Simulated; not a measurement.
# The cost of calculations on C5H3NS2

C5H3NS2 (SMILES CSC(=S)C#CC#N) has 11 atoms, and is taken here as neutral and with spin multiplicity 1. A run at the r²SCAN-D4/def2-SVP level (135 basis functions) needed 0.72 s, on 4 threads of an AMD EPYC 9R45 (Zen 5).

Neighbour distances: C–S 1.65 to 1.81 Å, C–N 1.15 Å, C–C 1.22 to 1.39 Å, C–H 1.08 to 1.09 Å. Single points, run with an electronic-structure code. Hardware for each run: 4 threads of an AMD EPYC 9R45 (Zen 5).

| Method | Basis | Energy (hartree) | Wall time | Notes |
| --- | --- | --- | --- | --- |
| r²SCAN-D4 | def2-SVP (135 functions) | −1042.75028 | 0.72 s | no search from other starts |
| HF | STO-3G (51 functions) | −1028.72834 | 0.14 s |  |

No cost ratio is given, since the runs differ in settings.

The r²SCAN-D4/def2-SVP run was launched with `dft run input.yaml --threads 4 --pin off --max-ram 7830MiB --events-out events.jsonl --progress --plain --runs-dir runs`.

Times are wall-clock times, each measured once on a host shared with other jobs, which makes it rough. The program was a development build of December 2026, and later builds may differ in speed. Unless noted, its times include a search for a lower state from other starts. The results hold for the settings shown, and need not be converged.
